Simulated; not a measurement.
# The cost of calculations on YFe

The system is a crystal of composition YFe. A run at the r²SCAN level (2 atoms, 10×10×10 k mesh) needed 6.2 min, on 2 threads of an Arm Neoverse V1. Every run below took under ten minutes.

Cell: 2 atoms, space group Pm-3m, edges of 3.415 Å, angles of 90°, 19.92 Å³ per atom. Single points with forces, stress and populations, run with an electronic-structure code. Settings: spin-polarised. Each run used 2 threads of an Arm Neoverse V1.
- PBE (plane waves to 420 eV with PAW; 6×6×6 mesh): 3.0 s; no gap, pressure 0.0 GPa, net moment 1.51 μB
- r²SCAN (plane waves to 500 eV with PAW; 10×10×10 mesh): 6.2 min; no gap, pressure 4.6 GPa, net moment 2.00 μB

No cost ratio is given, since the runs differ in settings.

The r²SCAN run was launched with `dft run input.yaml --threads 2 --pin off --max-ram 2662MiB --backend cpu --events-out ev --progress --plain --runs-dir out`.

Times are wall-clock times, each measured once on a host shared with other jobs, which makes it rough. The program was a development build of December 2026, and later builds may differ in speed. With spin, its times can include a search for a lower state. The results hold for the settings shown, and need not be converged.
